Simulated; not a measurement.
Timings for GaSi2H3: HF and r²SCAN

GaSi2H3 (SMILES [H].[SiH2][Si][Ga]) has 6 atoms, and is taken here as neutral and with spin multiplicity 3, which need not be its ground state. A run at the r²SCAN-D4/def2-SVP level (83 basis functions) took 11 s, on 1 thread of an AMD EPYC (Zen 3). Every run below took under a minute.

Neighbour distances: Ga–Si 2.73 Å, Si–Si 2.23 Å, Si–H 1.48 Å. No bond of normal length joins GaSi2H2 and H, which come within 2.11 Å. Single points, computed with an electronic-structure code. Settings: unrestricted. Each run used 1 thread of an AMD EPYC (Zen 3).

Method     Basis                    Energy (hartree)  Wall time  Notes
r²SCAN-D4  def2-SVP (83 functions)  −2505.00696       11 s       no search from other starts
HF         STO-3G (39 functions)    −2473.73331       46 s

No ratio is drawn from the two times, since the runs differ in settings. ⟨S²⟩ of the unrestricted determinant reaches 3.10, against 2.00 for a pure spin state.

The r²SCAN-D4/def2-SVP run was launched with:
    dft run input.yaml --threads 1 --pin off --max-ram 2610MiB --events-out events.jsonl --progress --plain --runs-dir runs

Each time is the wall time of a single run on a shared host, where other jobs can slow it. The times of the program are those of a development build of December 2026. Unless noted, its times include a search for a lower state from other starts. Results belong to these settings; their convergence is not shown here.
